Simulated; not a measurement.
Timings for C10H15Ga: PBE, PBE0 and more

C10H15Ga has 26 atoms, and is taken here as neutral and with spin multiplicity 3, which need not be its ground state. A run at the PBE0-D4/def2-TZVP level (448 basis functions) took 2.8 min, on 4 threads of an Arm Neoverse V2.

Neighbour distances: Ga–C 2.43 Å, C–C 1.44 to 1.50 Å, C–H 1.11 Å. Single points, computed with an electronic-structure code. Settings: def2-TZVP (448 functions); unrestricted; no search from other starts. Each one ran with 4 threads of an Arm Neoverse V2.

Method     Energy (hartree)  Wall time  Notes
PBE-D4     −2314.16830       66 s       started from an earlier run
r²SCAN-D4  −2314.72171       2.4 min    started from an earlier run
PBE0-D4    −2314.25569       2.8 min

No ratio to PBE-D4 is drawn for r²SCAN-D4 or PBE0-D4, because of different settings or a start from an earlier run.

The PBE0-D4 run was launched with:
    dft run in.yaml --threads 4 --pin off --events-out ev --progress --plain --max-ram 6963MiB

Times are wall-clock times, each measured once on a host shared with other jobs, which makes it rough. The times of the program are those of a development build of December 2026. The results hold for the settings shown, and need not be converged.
